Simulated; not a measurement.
The cost of calculations on C2H2OSn

C2H2OSn has 6 atoms, and is taken here as neutral and with spin multiplicity 1. A run at the r²SCAN-D4/def2-SVP level (78 basis functions) finished in 1.1 s, on 2 threads of an Intel Xeon at 2.7 GHz.

Neighbour distances include: Sn–O 2.28 Å, Sn–C 2.17 Å, C–O 1.44 Å, C–C 1.47 Å. Single points, run with an electronic-structure code. Each one ran with 2 threads of an Intel Xeon at 2.7 GHz.

Method     Basis                    Energy (hartree)  Wall time  Notes
r²SCAN-D4  def2-SVP (78 functions)  −366.69452        1.1 s      no search from other starts; core potential
HF         STO-3G (44 functions)    −6112.97188       0.59 s

No cost ratio is given, since the runs differ in settings.

The r²SCAN-D4/def2-SVP run was launched with:
    dft run input.yaml --threads 2 --pin off --max-ram 4350MiB --events-out events.jsonl --progress --plain --runs-dir runs

Each time is the wall time of a single run on a host shared with other jobs, which makes it rough. The program was a development build of December 2026, and later builds may differ in speed. Unless noted, its times include a search for a lower state from other starts. Results belong to these settings; their convergence is not shown here.
